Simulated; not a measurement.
# What HF and r²SCAN cost for InGeSiN

InGeSiN has 4 atoms, and is taken here with a charge of +1 and with spin multiplicity 2. A run at the r²SCAN-D4/def2-SVP level (90 basis functions) took 1.7 s, on 2 threads of an Intel Xeon 6975P-C (Granite Rapids).

Neighbour distances: In–Si 3.12 Å, Ge–Si 2.78 Å, Ge–N 1.76 Å, Si–N 1.67 Å. Single points, run with an electronic-structure code. Settings: unrestricted. Hardware for each run: 2 threads of an Intel Xeon 6975P-C (Granite Rapids).
- r²SCAN-D4 (def2-SVP, 90 functions; no search from other starts; core potential): 1.7 s; energy −2610.74281 hartree
- HF (STO-3G, 59 functions): 5.1 s; energy −8073.78032 hartree

No ratio is drawn from the two times, since the runs differ in settings.

The r²SCAN-D4/def2-SVP run was launched with `dft run input.yaml --threads 2 --pin off --max-ram 4350MiB --events-out events.jsonl --progress --plain --runs-dir runs`.

Each time is the wall time of a single run on a shared host, where other jobs can slow it. The program was a development build of December 2026, and later builds may differ in speed. Unless noted, its times include a search for a lower state from other starts. Results belong to these settings; their convergence is not shown here.
